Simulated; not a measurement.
# CH5LiOSi2: results and run times by method

CH5LiOSi2 has 10 atoms, and is taken here as neutral and with spin multiplicity 1. A run at the r²SCAN-D4/def2-SVP level (98 basis functions) finished in 1.9 s, on 2 threads of an Arm Neoverse V2.

Neighbour distances include: Si–O 1.54 Å, Si–C 1.80 to 1.81 Å, Li–Si 2.96 Å, Li–O 1.79 Å. Single points, run with an electronic-structure code. Each run used 2 threads of an Arm Neoverse V2.

| Method | Basis | Energy (hartree) | Wall time | Notes |
| --- | --- | --- | --- | --- |
| r²SCAN-D4 | def2-SVP (98 functions) | −702.45750 | 1.9 s | no search from other starts |
| HF | STO-3G (38 functions) | −692.60346 | 0.14 s |  |

No ratio is drawn from the two times, since the runs differ in settings.

The r²SCAN-D4/def2-SVP run was launched with `dft run input.yaml --threads 2 --pin off --max-ram 4350MiB --events-out events.jsonl --progress --plain --runs-dir runs`.

Times are wall-clock times, each measured once on a host shared with other jobs, which makes it rough. The program was a development build of December 2026, and later builds may differ in speed. Unless noted, its times include a search for a lower state from other starts. The results hold for the settings shown, and need not be converged.
